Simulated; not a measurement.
# What r²SCAN and PBE0 cost for CH5GeIn

CH5GeIn (SMILES [CH3][GeH2][In]) has 8 atoms, and is taken here as neutral and with spin multiplicity 3, which need not be its ground state. A run at the PBE0/def2-TZVPD level (192 basis functions) finished in 63 s, on 2 threads of an Arm Neoverse V1. Every run below took under five minutes.

Neighbour distances: In–Ge 2.85 Å, Ge–C 2.02 Å, Ge–H 1.58 Å, C–H 1.11 Å. Single point, run with an electronic-structure code. Settings: def2-TZVPD (192 functions); unrestricted; core potential. PBE0 took 63 s on 2 threads of an Arm Neoverse V1. Result: energy −2307.90047 hartree.

Another geometry was used too. Neighbour distances: In–Ge 3.12 Å, Ge–C 2.06 Å, Ge–H 1.83 Å, C–H 1.09 to 1.10 Å. Single point, computed with an electronic-structure code. Settings: def2-SVP (97 functions); unrestricted; no search from other starts; core potential. r²SCAN-D4 took 5.7 s on 2 threads of an Arm Neoverse V1. Result: energy −2307.88874 hartree.

The PBE0/def2-TZVPD run was launched with `dft run input.yaml --threads 2 --pin off --max-ram 4350MiB --events-out events.jsonl --progress --plain --runs-dir runs`.

Times are wall-clock times, each measured once on a shared host, where other jobs can slow it. The program was a development build of December 2026, and later builds may differ in speed. Unless noted, its times include a search for a lower state from other starts. Results belong to these settings; their convergence is not shown here.
